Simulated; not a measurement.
# The cost of calculations on C4H2F

C4H2F (SMILES C#CC#C.[F-]) has 7 atoms, and is taken here with a charge of −1 and with spin multiplicity 1. A run at the r²SCAN-D4/def2-SVPD level (119 basis functions) finished in 1.4 s, on 2 threads of an Arm Neoverse V1. Every run below took under ten seconds.

Neighbour distances: C–C 1.21 to 1.36 Å, C–H 1.05 to 1.10 Å. No bond of normal length joins C4H2 and F, which come within 1.59 Å. Single points, computed with an electronic-structure code. Each one ran with 2 threads of an Arm Neoverse V1.
- r²SCAN-D4 (def2-SVPD, 119 functions; no search from other starts): 1.4 s; energy −253.05315 hartree
- HF (STO-3G, 27 functions): 0.10 s; energy −248.32015 hartree

No cost ratio is given, since the runs differ in settings.

The r²SCAN-D4/def2-SVPD run was launched with `dft run input.yaml --threads 2 --pin off --max-ram 4350MiB --events-out events.jsonl --progress --plain --runs-dir runs`.

Each time is the wall time of a single run on a host shared with other jobs, which makes it rough. The times of the program are those of a development build of December 2026. Unless noted, its times include a search for a lower state from other starts. The results hold for the settings shown, and need not be converged.
